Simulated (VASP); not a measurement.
# Al: results and run times by method

The system is a crystal of composition Al. A relaxation of cell and atoms at the r²SCAN level (8 atoms, 8×8×8 k mesh) finished in 9.5 min in VASP, with 1 MPI rank on an Intel Xeon.

Starting cell: 8 atoms, space group Pm-3n, edges of 5.112 Å, angles of 90°, 16.69 Å³ per atom. Relaxations of cell and atoms, run with VASP 6.6.1. Settings: plane waves to 600 eV with PAW (Al); an 8×8×8 k mesh; no spin polarisation.
- PBE: 85 s with 1 MPI rank on an Intel Xeon Platinum 8488C (Sapphire Rapids); relaxed volume 16.91 Å³/atom, no gap
- r²SCAN: 9.5 min with 1 MPI rank on an Intel Xeon; relaxed volume 16.24 Å³/atom, no gap

No ratio is drawn from the two times, since the runs differ in hardware and settings. The cell relaxes to 16.24 Å³ per atom with r²SCAN, against 16.91 with PBE. The time of r²SCAN includes a first step with PBE, which took 58 s.

Each step of the r²SCAN run was launched with `mpirun -np 1 vasp_std > vasp.out`.

Each time is the wall time of a single run on a shared host, where other jobs can slow it. The results hold for the settings shown, and need not be converged.
